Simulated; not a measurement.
# How long does PBE0 take for C2HAlSe?

C2HAlSe (SMILES C#[C][Al+][Se-]) has 5 atoms, and is taken here as neutral and with spin multiplicity 3, which need not be its ground state. A run at the PBE0/def2-TZVPD level (183 basis functions) took 1.7 min, on 1 thread of an Arm Neoverse V1.

Neighbour distances: Al–Se 2.12 Å, Al–C 1.88 Å, C–C 1.22 Å, C–H 1.08 Å. Single point, run with an electronic-structure code. Settings: def2-TZVPD (183 functions); unrestricted. PBE0 took 1.7 min on 1 thread of an Arm Neoverse V1. Result: energy −2720.18913 hartree.

Another geometry was used too. Neighbour distances: Al–Se 2.18 Å, Al–C 1.95 Å, C–C 1.22 Å, C–H 1.06 Å. Single point, computed with an electronic-structure code. Settings: def2-SVP (83 functions); unrestricted; no search from other starts. r²SCAN-D4 took 62 s on 1 thread of an Arm Neoverse V1. Result: energy −2720.14294 hartree.

The PBE0/def2-TZVPD run was launched with `dft run input.yaml --threads 1 --pin off --max-ram 2610MiB --events-out events.jsonl --progress --plain --runs-dir runs`.

Each time is the wall time of a single run on a host shared with other jobs, which makes it rough. The times of the program are those of a development build of December 2026. Unless noted, its times include a search for a lower state from other starts. Results belong to these settings; their convergence is not shown here.
